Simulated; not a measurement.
# What r²SCAN and CCSD(T) cost for AlGeSiH2

AlGeSiH2 (SMILES [AlH]1[SiH]=[Ge]1) has 5 atoms, and is taken here as neutral and with spin multiplicity 2. A run at the CCSD(T)/def2-SVP level (78 basis functions) needed 12 s, on 1 thread of an Intel Xeon Platinum 8488C (Sapphire Rapids). Every run below took under a minute.

Neighbour distances include: Ge–Si 2.25 Å, Al–Ge 2.45 Å, Al–Si 2.36 Å, Si–H 1.50 Å. Single points, run with an electronic-structure code. Settings: unrestricted. Hardware for each run: 1 thread of an Intel Xeon Platinum 8488C (Sapphire Rapids).
- PBE0 (def2-TZVPD, 158 functions; also forces): 12 s; energy −2609.59257 hartree, dipole 0.62 D
- MP2 (def2-TZVPP, 160 functions; 19 frozen orbitals): 21 s; energy −2607.74985 hartree, correlation energy −0.41713 hartree
- CCSD(T) (def2-SVP, 78 functions; 19 frozen orbitals): 12 s; energy −2607.28592 hartree, correlation energy −0.40273 hartree

No ratio to PBE0/def2-TZVPD is drawn for MP2/def2-TZVPP or CCSD(T)/def2-SVP, since the runs differ in settings.

Another geometry was used too. Neighbour distances include: Ge–Si 2.31 Å, Al–Ge 2.40 Å, Al–Si 2.45 Å, Si–H 1.51 Å. Single point, run with an electronic-structure code. Settings: def2-SVP (78 functions); unrestricted; no search from other starts. r²SCAN-D4 took 3.0 s on 1 thread of an Intel Xeon Platinum 8488C (Sapphire Rapids). Result: energy −2609.58493 hartree.

The CCSD(T)/def2-SVP run was launched with `dft run input.yaml --threads 1 --pin off --max-ram 2610MiB --events-out events.jsonl --progress --plain --runs-dir runs`.

Each time is the wall time of a single run on a shared host, where other jobs can slow it. The times of the program are those of a development build of December 2026. Unless noted, its times include a search for a lower state from other starts. Results belong to these settings; their convergence is not shown here.
